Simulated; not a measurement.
# The cost of calculations on C8H7Cl3O2RuSi

C8H7Cl3O2RuSi has 22 atoms, and is taken here with a charge of +1 and with spin multiplicity 2. A run at the PBE0-D4/def2-SVP level (278 basis functions) took 44 s, on 4 threads of an Arm Neoverse V2. Every run below took under a minute.

Neighbour distances include: Ru–Si 2.33 Å, Ru–C 1.87 to 2.28 Å, Si–Cl 2.08 to 2.09 Å, C–O 1.14 to 1.15 Å. Single points, run with an electronic-structure code. Settings: def2-SVP (278 functions); unrestricted; no search from other starts; core potential. Each run used 4 threads of an Arm Neoverse V2.
- PBE-D4 (started from an earlier run): 19 s; energy −2222.46204 hartree
- r²SCAN-D4 (started from an earlier run): 51 s; energy −2223.33962 hartree
- PBE0-D4: 44 s; energy −2222.55254 hartree

No ratio to PBE-D4 is drawn for r²SCAN-D4 or PBE0-D4, because of different settings or a start from an earlier run.

The PBE0-D4 run was launched with `dft run in.yaml --threads 4 --pin off --events-out ev --progress --plain --max-ram 6963MiB`.

Times are wall-clock times, each measured once on a shared host, where other jobs can slow it. The program was a development build of December 2026, and later builds may differ in speed. The results hold for the settings shown, and need not be converged.
